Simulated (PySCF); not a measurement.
# C3H7NSi: results and run times by method

C3H7NSi (SMILES C=N[SiH]1CC1) has 12 atoms, and is taken here as neutral and with spin multiplicity 1. An NMR calculation at the B3LYP/pcSseg-2 level (285 basis functions) finished in 35 s in PySCF, on 1 thread of an Arm Neoverse V1. Every run below took under a minute.

Neighbour distances include: Si–N 1.74 Å, Si–C 1.85 Å, C–N 1.26 Å, C–C 1.54 Å. NMR calculations, computed with PySCF 2.14.0 (with in-house routines). Settings: pcSseg-2 (285 functions); density fitting. Hardware for each run: 1 thread of an Arm Neoverse V1.
- B97-D: 48 s; mean C shielding 120.9 ppm, mean H shielding 27.66 ppm, HOMO–LUMO gap 3.57 eV
- PBE: 50 s; mean C shielding 119.0 ppm, mean H shielding 27.36 ppm, HOMO–LUMO gap 3.54 eV
- B3LYP: 35 s; mean C shielding 120.6 ppm, mean H shielding 27.73 ppm, HOMO–LUMO gap 5.15 eV
- PBE0: 37 s; mean C shielding 124.7 ppm, mean H shielding 27.55 ppm, HOMO–LUMO gap 5.59 eV
- mPW1PW91: 37 s; mean C shielding 124.1 ppm, mean H shielding 27.62 ppm, HOMO–LUMO gap 5.60 eV

On like hardware and at like settings, PBE0 took about 0.74 times as long as PBE. A ratio under one can come from fewer iterations or a quieter host. No ratio to PBE is drawn for B3LYP, because of possibly different loads on the hosts.

Each time is the wall time of a single run on a host shared with other jobs, which makes it rough. The results hold for the settings shown, and need not be converged.
